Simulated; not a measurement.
# The cost of calculations on C3H9N

C3H9N (SMILES CN(C)C) has 13 atoms, and is taken here as neutral and with spin multiplicity 3, which need not be its ground state. A run at the PBE-QIDH/aug-cc-pVTZ level (391 basis functions) took 77 s, on 4 threads of an Intel Xeon Platinum 8488C (Sapphire Rapids). Every run below took under five minutes.

Neighbour distances: C–N 1.45 Å, C–H 1.09 to 1.11 Å. Single point with forces, run with an electronic-structure code. Settings: def2-TZVP (178 functions); unrestricted. B3LYP-D4 took 4.1 s on 8 threads of an Intel Xeon at 2.5 GHz (Skylake/Cascade Lake). Result: energy −174.34250 hartree, dipole 0.68 D.

Another geometry was used too. Neighbour distances: C–N 1.44 Å, C–H 1.09 to 1.11 Å. Single point with forces, computed with an electronic-structure code. Settings: aug-cc-pVTZ (391 functions); unrestricted; density fitting. PBE-QIDH (4 frozen orbitals) took 77 s on 4 threads of an Intel Xeon Platinum 8488C (Sapphire Rapids). Result: energy −174.10203 hartree.

The PBE-QIDH/aug-cc-pVTZ run was launched with `dft run in.yaml --threads 4 --pin off --events-out ev --progress --plain --max-ram 10444MiB`.

Times are wall-clock times, each measured once on a host shared with other jobs, which makes it rough. The program was a development build of December 2026, and later builds may differ in speed. Unless noted, its times include a search for a lower state from other starts. The results hold for the settings shown, and need not be converged.
